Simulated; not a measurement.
# NiSi48C47: results and run times by method

The system is a supercell of composition NiSi48C47. A run at the HSE06 level (96 atoms, 1×1×1 shifted k mesh) finished in 34 s, on one NVIDIA GB200 GPU and 8 threads of an Arm Neoverse V2.

Cell: 96 atoms, edges of 9.234, 10.663 and 10.076 Å, angles of 90°, 10.33 Å³ per atom. Single points with forces, populations and analysis of states, run with an electronic-structure code. Settings: a 1×1×1 shifted k mesh; spin-polarised; symmetry off. Each run used one NVIDIA GB200 GPU and 8 threads of an Arm Neoverse V2.
- r²SCAN (plane waves to 500 eV with PAW): 7.1 s; gap 0.58 eV, largest force 0.288 eV/Å, net moment 2.00 μB
- HSE06 (plane waves to 420 eV with PAW): 34 s; largest force 0.200 eV/Å

No ratio is drawn from the two times, since the runs differ in settings. At one k point in this cell, the results of HSE06 may be off.

The HSE06 run was launched with `dft run in.yaml --threads 8 --pin off --max-ram 118750MiB --runs-dir r --events-out ev --progress --plain --backend cuda --devices 0, --max-vram 170GiB`.

Each time is the wall time of a single run on a host shared with other jobs, which makes it rough. Other jobs may have used the GPU too. The times of the program are those of a development build of December 2026. With spin, its times can include a search for a lower state. Gaps lie between the cell's highest filled and lowest empty level on the k mesh. The results hold for the settings shown, and need not be converged.
